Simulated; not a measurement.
# Timings for C4H4ClFO2: HF and r²SCAN

C4H4ClFO2 (SMILES O=CC(Cl)=COCF) has 12 atoms, and is taken here as neutral and with spin multiplicity 1. A run at the r²SCAN-D4/def2-SVP level (136 basis functions) took 1.9 s, on 4 threads of an Arm Neoverse V1. Every run below took under ten seconds.

Neighbour distances include: C–Cl 1.73 Å, C–F 1.37 Å, C–O 1.20 to 1.38 Å, C–C 1.35 to 1.47 Å. Single points, run with an electronic-structure code. Hardware for each run: 4 threads of an Arm Neoverse V1.
- r²SCAN-D4 (def2-SVP, 136 functions; no search from other starts): 1.9 s; energy −864.58647 hartree
- HF (STO-3G, 48 functions): 0.20 s; energy −852.17142 hartree

No cost ratio is given, since the runs differ in settings.

The r²SCAN-D4/def2-SVP run was launched with `dft run input.yaml --threads 4 --pin off --max-ram 7830MiB --events-out events.jsonl --progress --plain --runs-dir runs`.

Times are wall-clock times, each measured once on a host shared with other jobs, which makes it rough. The program was a development build of December 2026, and later builds may differ in speed. Unless noted, its times include a search for a lower state from other starts. Results belong to these settings; their convergence is not shown here.
